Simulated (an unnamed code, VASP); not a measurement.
# How long does HSE06 take for Sr8Zr8O23?

The system is a supercell of composition Sr8Zr8O23. A run at the HSE06 level (39 atoms, 1×1×1 shifted k mesh) needed 7.0 s in the unnamed code, on one NVIDIA GB200 GPU and 8 threads of an Arm Neoverse V2.

Cell: 39 atoms, edges of 8.260 Å, angles of 90°, 14.45 Å³ per atom. Single point with forces, populations and analysis of states, computed with the unnamed code. Settings: plane waves to 420 eV with PAW; a 1×1×1 shifted k mesh; no spin polarisation; symmetry off. HSE06 took 7.0 s on one NVIDIA GB200 GPU and 8 threads of an Arm Neoverse V2. Result: gap 1.98 eV, largest force 0.119 eV/Å.

Cell: 39 atoms, edges of 8.260 Å, angles of 90°, 14.45 Å³ per atom. Its atoms' positions may differ from those above. Single point with forces, stress and fields on a grid, run with VASP 6.6.1. Settings: plane waves to 520 eV with PAW (O, Sr_sv, Zr_sv); a 1×1×1 shifted k mesh; no spin polarisation; symmetry off. PBEsol result: gap 0.93 eV, pressure −3.7 GPa, largest force 0.120 eV/Å.

A busy host probably lengthened the run of PBEsol.

The HSE06 run was launched with `dft run in.yaml --threads 8 --pin off --max-ram 118750MiB --runs-dir r --events-out ev --progress --plain --backend cuda --devices 0, --max-vram 170GiB`.

Each time is the wall time of a single run on a host shared with other jobs, which makes it rough. Other jobs may have used the GPU too. The unnamed code was a development build of December 2026, and later builds may differ in speed. Gaps lie between the cell's highest filled and lowest empty level on the k mesh. The 1×1×1 mesh is coarse, and a denser one would cost more. The results hold for the settings shown, and need not be converged.
